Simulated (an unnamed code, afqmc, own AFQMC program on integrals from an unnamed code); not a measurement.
# CH4Ge: results and run times by method

CH4Ge has 6 atoms, and is taken here with a charge of +1 and with spin multiplicity 2. A run at the AFQMC/CISD/cc-pVTZ level (129 basis functions) finished in afqmc, on one NVIDIA H100 GPU and 2 threads of an AMD EPYC 7R13 (Zen 3), building on an earlier run.

Neighbour distances: Ge–C 1.77 Å, Ge–H 1.53 Å, C–H 1.08 Å. Single points, computed with the unnamed code.

| Method | Basis | Energy (hartree) | Correlation energy (hartree) | Wall time | Hardware | Notes |
| --- | --- | --- | --- | --- | --- | --- |
| PBE | cc-pVDZ (61 functions) | −2116.71711 | – | 3.7 s | 1 thread, Arm Neoverse V1 | unrestricted |
| r²SCAN | cc-pVDZ (61 functions) | −2117.05972 | – | 10 s | 1 thread, Arm Neoverse V1 | unrestricted |
| HF | cc-pVDZ (61 functions) | −2115.19692 | – | 0.93 s | 1 thread, Arm Neoverse V1 | unrestricted |
| B3LYP | cc-pVDZ (61 functions) | −2117.14631 | – | 4.8 s | 1 thread, Arm Neoverse V1 | unrestricted |
| PBE0 | cc-pVDZ (61 functions) | −2116.78502 | – | 5.5 s | 1 thread, Arm Neoverse V1 | unrestricted |
| ωB97M-V | cc-pVDZ (61 functions) | −2116.94861 | – | 11 s | 1 thread, Arm Neoverse V1 | unrestricted |
| B2PLYP | cc-pVDZ (61 functions) | −2116.62969 | – | 2.6 s | 1 thread, Arm Neoverse V1 | 15 frozen orbitals; unrestricted |
| RPA@PBE | cc-pVDZ (61 functions) | −2115.54429 | −0.37450 | 5.5 s | 1 thread, Arm Neoverse V1 | 15 frozen orbitals; unrestricted |
| MRCISD+Q(9,9) | cc-pVDZ (61 functions) | −2115.42853 | – | 23 s | 1 thread, Arm Neoverse V1 | frozen core; restricted open-shell |
| CCSD(T) | cc-pVDZ (61 functions) | −2115.42755 | −0.23062 | 2.3 s | 1 thread, Arm Neoverse V1 | 15 frozen orbitals; unrestricted |
| CCSD(T) | def2-QZVPP (266 functions) | −2115.57817 | −0.28892 | 10 s | 1 × NVIDIA H100 + 1 thread, AMD EPYC 7R13 (Zen 3) | 15 frozen orbitals; unrestricted |
| CCSDT(Q) | cc-pVDZ (61 functions) | −2115.42870 | −0.23177 | 55 s | 1 thread, Arm Neoverse V1 | 15 frozen orbitals; unrestricted |

No ratio to PBE/cc-pVDZ is drawn for the higher levels, because of different hardware or settings or searches for a lower state. CCSDT(Q)/cc-pVDZ lies 1.15 millihartree below CCSD(T)/cc-pVDZ.

The geometry is the same as above. Single point, computed with afqmc (an in-house AFQMC program). Settings: cc-pVTZ (129 functions); unrestricted; 11 correlated electrons; integrals made beforehand; AFQMC/CISD (phaseless, with the CISD trial state; statistical error 0.17 millihartree) on one NVIDIA H100 GPU and 2 threads of an AMD EPYC 7R13 (Zen 3). Result: energy −2115.55935 hartree.

The AFQMC/CISD/cc-pVTZ run was launched with `afqmc ham --method phaseless --trial cisd --walkers 200 --populations 10 --least-time 60 --time-step 0.005 --steps-per-block 50 --equilibration-blocks 28 --max-blocks 4000 --target-error 0.0002 --factor-cut 1e-05 --start spin_pure --seed 8960 --release-times 0.24,0.51,0.99,1.62,2.4 --release-step 0.03 --release-every 3 --taylor-order 6`.

Each time is the wall time of a single run on a shared host, where other jobs can slow it. Other jobs may have used the GPU too. The unnamed code was a development build of December 2026, and later builds may differ in speed. Unless noted, its times include a search for a lower state from other starts. The results hold for the settings shown, and need not be converged.
